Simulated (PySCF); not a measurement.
# C5H3N3S: results and run times by method

C5H3N3S (SMILES C#Cc1nsc(N=C)n1) has 12 atoms, and is taken here as neutral and with spin multiplicity 1. A TDDFT calculation at the PBE0/def2-SVPD level (211 basis functions) took 41 s in PySCF, on 1 thread of an Arm Neoverse V1. Every run below took under a minute.

Neighbour distances include: N–S 1.62 Å, C–S 1.77 Å, C–N 1.26 to 1.35 Å, C–C 1.20 to 1.41 Å. NMR calculation with field gradients and fields on a grid, run with PySCF 2.14.0 (with in-house routines). Settings: pcSseg-1 (175 functions); density fitting. LC-ωPBE took 43 s on 1 thread of an Intel Xeon Platinum 8488C (Sapphire Rapids). Result: mean C shielding 49.4 ppm, mean H shielding 25.71 ppm, HOMO–LUMO gap 9.57 eV.

Neighbour distances include: N–S 1.62 Å, C–S 1.77 Å, C–N 1.26 to 1.35 Å, C–C 1.20 to 1.41 Å. TDDFT calculation with polarisability, run with PySCF 2.14.0 (with in-house routines). Settings: def2-SVPD (211 functions); density fitting. PBE0 (6 singlets and 2 triplets) took 41 s on 1 thread of an Arm Neoverse V1. Result: lowest singlet excitation 3.86 eV, HOMO–LUMO gap 4.86 eV.

Each time is the wall time of a single run on a shared host, where other jobs can slow it. The results hold for the settings shown, and need not be converged.
